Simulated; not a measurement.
C2H8N2Zn at 2 levels of theory: results, times and hardware

C2H8N2Zn has 13 atoms, and is taken here with a charge of +1 and with spin multiplicity 2. A run at the PBE0/def2-SVPD level (178 basis functions) needed 13 s, on 2 threads of an Arm Neoverse V2.

Neighbour distances: Zn–N 1.81 Å, C–N 1.43 Å, N–H 1.02 Å, C–H 1.10 to 1.11 Å. Single point, computed with an electronic-structure code. Settings: def2-SVPD (178 functions); unrestricted. PBE0 took 13 s on 2 threads of an Arm Neoverse V2. Result: energy −1968.80028 hartree.

Another geometry was used too. Neighbour distances: Zn–N 1.80 to 1.81 Å, C–N 1.44 Å, N–H 1.01 Å, C–H 1.09 to 1.10 Å. Single point with forces, run with an electronic-structure code. Settings: def2-TZVPP (300 functions); unrestricted. B97M-V took 81 s on 4 threads of an Arm Neoverse V1. Result: energy −1969.34009 hartree.

The PBE0/def2-SVPD run was launched with:
    dft run input.yaml --threads 2 --pin off --max-ram 6090MiB --events-out events.jsonl --progress --plain --runs-dir runs

Times are wall-clock times, each measured once on a shared host, where other jobs can slow it. The program was a development build of December 2026, and later builds may differ in speed. Unless noted, its times include a search for a lower state from other starts. The results hold for the settings shown, and need not be converged.
